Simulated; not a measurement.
C3H10Cl2HfN2 at 11 levels of theory: results, times and hardware

C3H10Cl2HfN2 has 18 atoms, and is taken here as neutral and with spin multiplicity 1. A run at the CCSD(T)/def2-TZVPP level (435 basis functions) needed 28 s, on one NVIDIA H100 GPU and 4 threads of an AMD EPYC 7R13 (Zen 3). Every run below took under a minute.

Neighbour distances include: Hf–Cl 2.37 Å, Hf–N 2.00 to 2.01 Å, Hf–C 2.90 to 3.10 Å, C–N 1.44 to 1.45 Å. Single points, computed with an electronic-structure code. Settings: core potential. Each run used one NVIDIA H100 GPU and 4 threads of an AMD EPYC 7R13 (Zen 3).

Method     Basis                       Energy (hartree)  Correlation energy (hartree)  HOMO–LUMO gap (eV)  Wall time  Notes
LDA        def2-TZVPP (435 functions)  −1193.50169       –                             –                   4.5 s
PBE-D4     def2-TZVPP (435 functions)  −1197.97577       –                             –                   3.3 s
B97M-V     def2-TZVPP (435 functions)  −1198.37757       –                             –                   5.5 s
r²SCAN-D4  def2-TZVPP (435 functions)  −1198.45369       –                             –                   4.6 s
B3LYP-D4   def2-TZVPP (435 functions)  −1198.70176       –                             –                   4.1 s
PBE0-D4    def2-TZVPP (435 functions)  −1198.04203       –                             5.99                8.0 s
ωB97M-V    def2-TZVPP (435 functions)  −1198.38184       –                             –                   4.3 s
PBE-QIDH   def2-TZVPP (435 functions)  −1197.75509       –                             –                   3.8 s      15 frozen orbitals
MP2        def2-QZVPP (806 functions)  −1197.00453       −1.80737                      –                   6.0 s      15 frozen orbitals
RPA@PBE    def2-TZVPP (435 functions)  −1197.71684       −2.66068                      –                   5.5 s      15 frozen orbitals
CCSD(T)    def2-TZVPP (435 functions)  −1196.95886       −1.79847                      –                   28 s       15 frozen orbitals

No ratio to PBE-D4/def2-TZVPP is drawn for the higher levels, because of different settings or a GPU on a shared host.

The CCSD(T)/def2-TZVPP run was launched with:
    dft run in.yaml --threads 4 --pin off --events-out ev --progress --plain --max-ram 66560MiB --backend cuda --devices 0, --max-vram 37GiB

Times are wall-clock times, each measured once on a host shared with other jobs, which makes it rough. Other jobs may have used the GPU too. The times of the program are those of a development build of December 2026. Unless noted, its times include a search for a lower state from other starts. The results hold for the settings shown, and need not be converged.
